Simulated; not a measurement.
What PBE and HSE06 cost for ZrSn3O8

The system is a crystal of composition ZrSn3O8. A run at the HSE06 level (12 atoms, 4×4×4 k mesh) needed 87 s, on one NVIDIA H100 GPU and 2 threads of an AMD EPYC 7R13 (Zen 3). Every run below took under five minutes.

Cell: 12 atoms, space group P2, edges of 5.230, 4.826 and 5.724 Å, angles of 90°, 90° and 88.9°, 12.04 Å³ per atom. Single points with forces, stress and bands on a path, computed with an electronic-structure code. Settings: no spin polarisation. Hardware for each run: one NVIDIA H100 GPU and 2 threads of an AMD EPYC 7R13 (Zen 3).

Method  Basis        k mesh  Gap (eV)  Pressure (GPa)  Largest force (eV/Å)  Wall time  Notes
PBE     PAW, 420 eV  6×6×4   2.50      6.7             0.274                 5.3 s      also fields on a grid
r²SCAN  PAW, 500 eV  6×6×4   3.14      0.0             0.002                 3.8 s
HSE06   PAW, 420 eV  4×4×4   4.22      −1.7            0.112                 87 s       also fields on a grid
PBE0    PAW, 420 eV  4×4×4   4.95      −1.8            0.107                 79 s

No ratio to PBE is drawn for r²SCAN, HSE06 or PBE0, since the runs differ in settings.

Starting cell: 12 atoms, space group P2, edges of 5.288, 4.872 and 5.801 Å, angles of 90°, 90° and 89°, 12.45 Å³ per atom. Relaxation of cell and atoms, computed with an electronic-structure code. Further output: fields on a grid. Settings: plane waves to 500 eV with PAW; a 4×6×4 k mesh; no spin polarisation. r²SCAN took 23 s on one NVIDIA H100 GPU and 2 threads of an AMD EPYC 7R13 (Zen 3). Result: relaxed volume 12.04 Å³/atom, gap 3.15 eV.

Each time is the wall time of a single run on a host shared with other jobs, which makes it rough. Other jobs may have used the GPU too. The times of the program are those of a development build of December 2026. Gaps are read on the k mesh, which can miss the band edges. Results belong to these settings; their convergence is not shown here.
